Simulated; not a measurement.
# The cost of calculations on CH3BZn

CH3BZn has 6 atoms, and is taken here as neutral and with spin multiplicity 1. A run at the r²SCAN-D4/def2-SVP level (74 basis functions) finished in 4.5 s, on 1 thread of an Intel Xeon at 2.5 GHz (Skylake/Cascade Lake). Every run below took under ten seconds.

Neighbour distances: B–C 1.39 Å, C–H 1.07 Å, B–H 1.18 Å. No bond of normal length joins CH3B and Zn, which come within 2.81 Å. Single points, run with an electronic-structure code. Hardware for each run: 1 thread of an Intel Xeon at 2.5 GHz (Skylake/Cascade Lake).
- r²SCAN-D4 (def2-SVP, 74 functions; no search from other starts): 4.5 s; energy −1843.62562 hartree
- HF (STO-3G, 31 functions): 5.2 s; energy −1820.54517 hartree

No ratio is drawn from the two times, since the runs differ in settings. A busy host probably lengthened the runs of r²SCAN-D4/def2-SVP and HF/STO-3G.

The r²SCAN-D4/def2-SVP run was launched with `dft run input.yaml --threads 1 --pin off --max-ram 2610MiB --events-out events.jsonl --progress --plain --runs-dir runs`.

Each time is the wall time of a single run on a host shared with other jobs, which makes it rough. The program was a development build of December 2026, and later builds may differ in speed. Unless noted, its times include a search for a lower state from other starts. The results hold for the settings shown, and need not be converged.
